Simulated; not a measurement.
# How long does PBE0 take for Sn21H32?

Sn21H32 has 53 atoms, and is taken here with a charge of +1 and with spin multiplicity 2. A run at the PBE0-D4/def2-TZVP level (1242 basis functions) needed 42 s, on one NVIDIA H100 GPU and 11 threads of an AMD EPYC 7R13 (Zen 3). Every run below took under a minute.

Neighbour distances: Sn–Sn 2.81 to 2.82 Å, Sn–H 1.73 to 1.75 Å. Single points, computed with an electronic-structure code. Settings: def2-TZVP (1242 functions); unrestricted; no search from other starts; density fitting; core potential. Hardware for each run: one NVIDIA H100 GPU and 11 threads of an AMD EPYC 7R13 (Zen 3).
- PBE-D4 (started from an earlier run): 19 s; energy −4519.70539 hartree
- BHLYP-D4 (started from an earlier run): 42 s; energy −4518.36380 hartree
- PBE0-D4: 42 s; energy −4519.93342 hartree

No ratio to PBE-D4 is drawn for BHLYP-D4 or PBE0-D4, because of different settings or a start from an earlier run.

The PBE0-D4 run was launched with `dft run in.yaml --threads 11 --pin off --events-out ev --progress --plain --max-ram 174080MiB --backend cuda --devices 0, --max-vram 75GiB`.

Each time is the wall time of a single run on a host shared with other jobs, which makes it rough. The times of the program are those of a development build of December 2026. Results belong to these settings; their convergence is not shown here.
